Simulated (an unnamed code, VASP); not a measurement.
# The cost of calculations on Ag3Cu13I16

The system is a periodic cell of composition Ag3Cu13I16. A run at the r²SCAN level (64 atoms, 1×1×1 shifted k mesh) took 6.8 s in the unnamed code, on one NVIDIA GB200 GPU and 8 threads of an Arm Neoverse V2.

Cell: 64 atoms, space group Cm, edges of 12.063 Å, angles of 90°, 27.42 Å³ per atom. Single point with forces, populations and analysis of states, computed with the unnamed code. Settings: plane waves to 500 eV with PAW; a 1×1×1 shifted k mesh; no spin polarisation; symmetry off. r²SCAN took 6.8 s on one NVIDIA GB200 GPU and 8 threads of an Arm Neoverse V2. Result: gap 2.46 eV, largest force 0.068 eV/Å.

The cell is the same as above. Single point with forces, stress and fields on a grid, run with VASP 6.6.1. Settings: plane waves to 520 eV with PAW (Ag, Cu, I); a 1×1×1 shifted k mesh; no spin polarisation; symmetry off. PBEsol result: gap 1.94 eV, pressure 0.1 GPa, largest force 0.028 eV/Å.

The r²SCAN run was launched with `dft run in.yaml --threads 8 --pin off --max-ram 118750MiB --runs-dir r --events-out ev --progress --plain --backend cuda --devices 0, --max-vram 170GiB`.

Times are wall-clock times, each measured once on a shared host, where other jobs can slow it. Other jobs may have used the GPU too. The times of the unnamed code are those of a development build of December 2026. Gaps are read on the k mesh, which can miss the band edges. The results hold for the settings shown, and need not be converged.
